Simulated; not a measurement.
Cd6Se6: results and run times by method

Cd6Se6 has 12 atoms, and is taken here as neutral and with spin multiplicity 3, which need not be its ground state. A run at the r²SCAN-D4/def2-SVP level (378 basis functions) took 6.1 min, on 4 threads of an Arm Neoverse V2, building on an earlier run.

Neighbour distances: Cd–Cd 3.51 Å, Cd–Se 2.48 Å. Single points, computed with an electronic-structure code. Settings: def2-SVP (378 functions); unrestricted; no search from other starts; core potential. Each one ran with 4 threads of an Arm Neoverse V2.

Method     Energy (hartree)  Wall time  Notes
PBE-D4     −15412.21474      79 s
r²SCAN-D4  −15414.65525      6.1 min    started from an earlier run

No ratio is drawn from the two times, since the runs differ in settings.

The r²SCAN-D4 run was launched with:
    dft run in.yaml --threads 4 --pin off --events-out ev --progress --plain --max-ram 6963MiB

Times are wall-clock times, each measured once on a host shared with other jobs, which makes it rough. The program was a development build of December 2026, and later builds may differ in speed. Results belong to these settings; their convergence is not shown here.
